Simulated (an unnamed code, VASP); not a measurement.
# What r²SCAN cost for ErAl2Ge2

The system is a crystal of composition ErAl2Ge2. A run at the r²SCAN level (5 atoms, 8×8×4 k mesh) needed 17 s in the unnamed code, on 4 threads of an Arm Neoverse V2.

Starting cell: 5 atoms, space group P-3m1, edges of 4.222, 4.222 and 6.566 Å, angles of 90°, 90° and 120°, 20.27 Å³ per atom. Relaxation of cell and atoms, computed with VASP 6.6.1. Further output: populations. Settings: plane waves to 600 eV with PAW (Al, Er, Ge_d); a 7×7×4 k mesh; spin-polarised; RPBE-D4. Result: relaxed volume 20.50 Å³/atom, no gap, net moment 2.44 μB.

Another cell: 5 atoms, space group P-3m1, edges of 4.219, 4.219 and 6.670 Å, angles of 90°, 90° and 120°, 20.56 Å³ per atom. Single point with forces and stress, computed with the unnamed code. Settings: plane waves to 500 eV with PAW; an 8×8×4 k mesh; no spin polarisation. r²SCAN took 17 s on 4 threads of an Arm Neoverse V2. Result: no gap, pressure 0.8 GPa, largest force 0.108 eV/Å.

The r²SCAN run was launched with `dft run input.yaml --threads 4 --pin off --max-ram 7168MiB --backend cpu --events-out ev --progress --plain --runs-dir out`.

Times are wall-clock times, each measured once on a shared host, where other jobs can slow it. The unnamed code was a development build of December 2026, and later builds may differ in speed. Some runs may not have reached the lowest state. The results hold for the settings shown, and need not be converged.
